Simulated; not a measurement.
# Timings for CH2GeP: r²SCAN, CCSD(T) and more

CH2GeP (SMILES C=[P]#[Ge]) has 5 atoms, and is taken here as neutral and with spin multiplicity 2. A run at the CCSD(T)/def2-SVP level (74 basis functions) took 11 s, on 1 thread of an Intel Xeon 6975P-C (Granite Rapids). Every run below took under a minute.

Neighbour distances: Ge–P 2.25 Å, C–P 1.70 Å, C–H 1.09 to 1.10 Å. Single points, computed with an electronic-structure code. Settings: unrestricted. Hardware for each run: 1 thread of an Intel Xeon 6975P-C (Granite Rapids).
- MP2 (def2-TZVPP, 149 functions; 15 frozen orbitals): 20 s; energy −2455.59288 hartree, correlation energy −0.48830 hartree
- CCSD(T) (def2-SVP, 74 functions; 15 frozen orbitals): 11 s; energy −2455.15080 hartree, correlation energy −0.47247 hartree

No cost ratio is given, since the runs differ in settings. ⟨S²⟩ of the unrestricted determinant reaches 1.21, against 0.75 for a pure spin state.

Another geometry was used too. Neighbour distances: Ge–P 2.25 Å, C–P 1.70 Å, C–H 1.08 Å. Single point, run with an electronic-structure code. Settings: def2-SVP (74 functions); unrestricted; no search from other starts. r²SCAN-D4 took 2.3 s on 1 thread of an Intel Xeon 6975P-C (Granite Rapids). Result: energy −2457.13572 hartree.

The CCSD(T)/def2-SVP run was launched with `dft run input.yaml --threads 1 --pin off --max-ram 2610MiB --events-out events.jsonl --progress --plain --runs-dir runs`.

Times are wall-clock times, each measured once on a host shared with other jobs, which makes it rough. The times of the program are those of a development build of December 2026. Unless noted, its times include a search for a lower state from other starts. The results hold for the settings shown, and need not be converged.
